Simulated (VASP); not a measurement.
# The cost of calculations on IrCd

The system is a periodic cell of composition IrCd. A run at the r²SCAN level (2 atoms, 13×13×13 k mesh) needed 24 min in VASP, with 1 MPI rank on an Intel Xeon.

Cell: 2 atoms, edges of 3.284, 3.284 and 3.386 Å, angles of 90°, 18.26 Å³ per atom. Single points with forces and stress, computed with VASP 6.6.1. Settings: no spin polarisation.
- PBE (plane waves to 520 eV with PAW (Cd, Ir); 8×8×8 mesh): 1.8 min with 1 MPI rank on an Intel Xeon Platinum 8259CL (Cascade Lake); no gap, pressure 18.0 GPa, largest force 3.820 eV/Å
- r²SCAN (plane waves to 550 eV with PAW (Cd, Ir); 13×13×13 mesh): 24 min with 1 MPI rank on an Intel Xeon; no gap, pressure 15.0 GPa, largest force 3.697 eV/Å

No cost ratio is given, since the runs differ in hardware and settings. The forces show that the atoms are well away from equilibrium. The time of r²SCAN includes a first step with PBE, which took 6.0 min.

Each step of the r²SCAN run was launched with `mpirun -np 1 vasp_std > vasp.out`.

Each time is the wall time of a single run on a host shared with other jobs, which makes it rough. The results hold for the settings shown, and need not be converged.
